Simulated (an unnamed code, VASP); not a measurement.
# The cost of calculations on Cu

The system is a crystal of composition Cu. A relaxation of cell and atoms at the B3LYP level (2 atoms, 6×6×4 k mesh) finished in 1.7 min in the unnamed code, on one NVIDIA H100 GPU and 2 threads of an AMD EPYC 7R13 (Zen 3).

Starting cell: 2 atoms, space group P6_3/mmc, edges of 2.534, 2.534 and 4.113 Å, angles of 90°, 90° and 120°, 11.44 Å³ per atom. Relaxations of cell and atoms, computed with the unnamed code. Settings: no spin polarisation.

| Method | Basis | k mesh | Relaxed volume (Å³/atom) | Gap (eV) | Wall time | Hardware | Notes |
| --- | --- | --- | --- | --- | --- | --- | --- |
| PBE-D3(BJ) | PAW, 420 eV | 12×12×7 | 11.33 | none | 11 s | 2 threads, Intel Xeon at 2.5 GHz (Skylake/Cascade Lake) | also fields on a grid |
| PBEsol-D3(BJ) | PAW, 420 eV | 12×12×7 | 10.83 | none | 12 s | 2 threads, Intel Xeon at 2.5 GHz (Skylake/Cascade Lake) | also fields on a grid |
| r²SCAN | PAW, 500 eV | 18×18×10 | 11.45 | none | 46 s | 1 thread, AMD EPYC 7R43 (Zen 3) |  |
| HF | PAW, 420 eV | 6×6×4 | 15.87 | none | 2.6 min | 2 threads, Arm Neoverse V1 | also fields on a grid |
| B3LYP | PAW, 420 eV | 6×6×4 | 12.74 | none | 1.7 min | 1 × NVIDIA H100 + 2 threads, AMD EPYC 7R13 (Zen 3) | also fields on a grid |
| HSE06 | PAW, 420 eV | 6×6×4 | 12.11 | none | 3.4 min | 1 × NVIDIA H100 + 2 threads, AMD EPYC 7R13 (Zen 3) |  |
| PBE0 | PAW, 420 eV | 6×6×4 | 12.10 | none | 3.5 min | 2 threads, AMD EPYC 7571 |  |

No ratio to PBE-D3(BJ) is drawn for the higher levels, since the runs differ in hardware and settings.

The cell is the same as at the start above. Single points with forces and stress, computed with VASP 6.6.1. Settings: plane waves to 520 eV with PAW (Cu); no spin polarisation.

| Method | k mesh | Gap (eV) | Pressure (GPa) |
| --- | --- | --- | --- |
| PBEsol | 16×16×9 | none | −0.8 |
| r²SCAN | 16×16×9 | none | 1.1 |
| HF | 6×6×4 | none | 31.2 |
| HSE06 | 6×6×4 | none | 8.5 |

Each step of the HSE06 (VASP) run was launched with `mpirun -np 1 vasp_std > vasp.out`.

Each time is the wall time of a single run on a host shared with other jobs, which makes it rough. Other jobs may have used the GPU too. The unnamed code was a development build of December 2026, and later builds may differ in speed. The 6×6×4 mesh is coarse, and a denser one would cost more. Results belong to these settings; their convergence is not shown here.
